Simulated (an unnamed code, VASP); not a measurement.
# The cost of calculations on Sc4As3

The system is a crystal of composition Sc4As3. A run at the r²SCAN level (7 atoms, 8×8×8 k mesh) finished in 39 min in VASP, with 1 MPI rank on an Intel Xeon.

Starting cell: 7 atoms, space group I4/mmm, edges of 6.094 Å, angles of 132.1°, 132.1° and 70.1°, 17.45 Å³ per atom. Relaxation of cell and atoms, computed with the unnamed code. Settings: plane waves to 420 eV with PAW; a 5×5×5 k mesh; no spin polarisation; PBE. Result: relaxed volume 22.38 Å³/atom, no gap.

Another cell: 7 atoms, space group I4/mmm, edges of 6.605 Å, angles of 131.6°, 131.6° and 70.8°, 22.52 Å³ per atom. Single point with forces, stress and fields on a grid, computed with VASP 6.6.1. Settings: plane waves to 550 eV with PAW (As, Sc_sv); an 8×8×8 k mesh; no spin polarisation. r²SCAN took 39 min with 1 MPI rank on an Intel Xeon. Result: no gap, pressure −0.1 GPa, largest force 0.021 eV/Å.

The time of r²SCAN includes a first step with PBE, which took 9.5 min.

Each step of the r²SCAN run was launched with `mpirun -np 1 vasp_std > vasp.out`.

Times are wall-clock times, each measured once on a host shared with other jobs, which makes it rough. Results belong to these settings; their convergence is not shown here.
